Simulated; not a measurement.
VCl at 9 levels of theory: results, times and hardware

VCl has 2 atoms, and is taken here with a charge of +1 and with spin multiplicity 2. A run at the CCSD(T)/def2-SVP level (49 basis functions) took 68 s, on 1 thread of an AMD EPYC 7R13 (Zen 3). Every run below took under five minutes.

Neighbour distances: V–Cl 2.12 Å. Single points, computed with an electronic-structure code. Settings: def2-SVP (49 functions). Hardware for each run: 1 thread of an AMD EPYC 7R13 (Zen 3).

Method   Energy (hartree)  Correlation energy (hartree)  Wall time  Notes
PBE      −1403.20099       –                             45 s       unrestricted
r²SCAN   −1403.56580       –                             1.9 min    unrestricted
HF       −1401.89098       –                             13 s       unrestricted
B3LYP    −1403.65209       –                             48 s       unrestricted
PBE0     −1403.26227       –                             21 s       unrestricted
ωB97M-V  −1403.53650       –                             96 s       unrestricted
B2PLYP   −1403.20831       –                             28 s       14 frozen orbitals; unrestricted
RPA@PBE  −1402.20009       −0.38421                      49 s       14 frozen orbitals; unrestricted
CCSD(T)  −1402.06661       −0.21366                      68 s       14 frozen orbitals; restricted open-shell

No ratio to PBE is drawn for the higher levels, because of different settings or searches for a lower state. ⟨S²⟩ of the unrestricted determinant reaches 1.76, against 0.75 for a pure spin state.

The CCSD(T) run was launched with:
    dft run in.yaml --threads 1 --pin off --events-out ev --progress --plain --max-ram 4096MiB --backend cpu

Each time is the wall time of a single run on a host shared with other jobs, which makes it rough. The times of the program are those of a development build of December 2026. Unless noted, its times include a search for a lower state from other starts. The results hold for the settings shown, and need not be converged.
